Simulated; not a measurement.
CH4MgSi: results and run times by method

CH4MgSi (SMILES C=[Si+][MgH2-]) has 7 atoms, and is taken here as neutral and with spin multiplicity 1. A run at the r²SCAN-D4/def2-SVP level (70 basis functions) finished in 1.8 s, on 2 threads of an Intel Xeon at 2.5 GHz (Skylake/Cascade Lake).

Neighbour distances: Mg–Si 2.71 Å, Si–C 1.76 Å, Mg–H 1.63 to 1.66 Å, C–H 1.08 Å. Single points, computed with an electronic-structure code. Each one ran with 2 threads of an Intel Xeon at 2.5 GHz (Skylake/Cascade Lake).

Method     Basis                    Energy (hartree)  Wall time  Notes
r²SCAN-D4  def2-SVP (70 functions)  −529.66768        1.8 s      no search from other starts
HF         STO-3G (27 functions)    −522.24929        0.22 s

No cost ratio is given, since the runs differ in settings.

The r²SCAN-D4/def2-SVP run was launched with:
    dft run input.yaml --threads 2 --pin off --max-ram 4350MiB --events-out events.jsonl --progress --plain --runs-dir runs

Times are wall-clock times, each measured once on a host shared with other jobs, which makes it rough. The program was a development build of December 2026, and later builds may differ in speed. Unless noted, its times include a search for a lower state from other starts. The results hold for the settings shown, and need not be converged.
